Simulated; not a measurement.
How long does r²SCAN take for C2H10BNSi?

C2H10BNSi (SMILES BN(C)C[SiH3]) has 15 atoms, and is taken here as neutral and with spin multiplicity 1. A run at the r²SCAN-D4/def2-SVP level (124 basis functions) took 1.9 s, on 2 threads of an Intel Xeon at 2.7 GHz.

Neighbour distances include: Si–C 1.91 Å, C–N 1.45 Å, B–N 1.38 Å, Si–H 1.46 to 1.47 Å. Single points, computed with an electronic-structure code. Each one ran with 2 threads of an Intel Xeon at 2.7 GHz.

Method     Basis                     Energy (hartree)  Wall time  Notes
r²SCAN-D4  def2-SVP (124 functions)  −450.98978        1.9 s      no search from other starts
HF         STO-3G (39 functions)     −444.39671        0.43 s

No ratio is drawn from the two times, since the runs differ in settings.

The r²SCAN-D4/def2-SVP run was launched with:
    dft run input.yaml --threads 2 --pin off --max-ram 4350MiB --events-out events.jsonl --progress --plain --runs-dir runs

Times are wall-clock times, each measured once on a shared host, where other jobs can slow it. The times of the program are those of a development build of December 2026. Unless noted, its times include a search for a lower state from other starts. The results hold for the settings shown, and need not be converged.
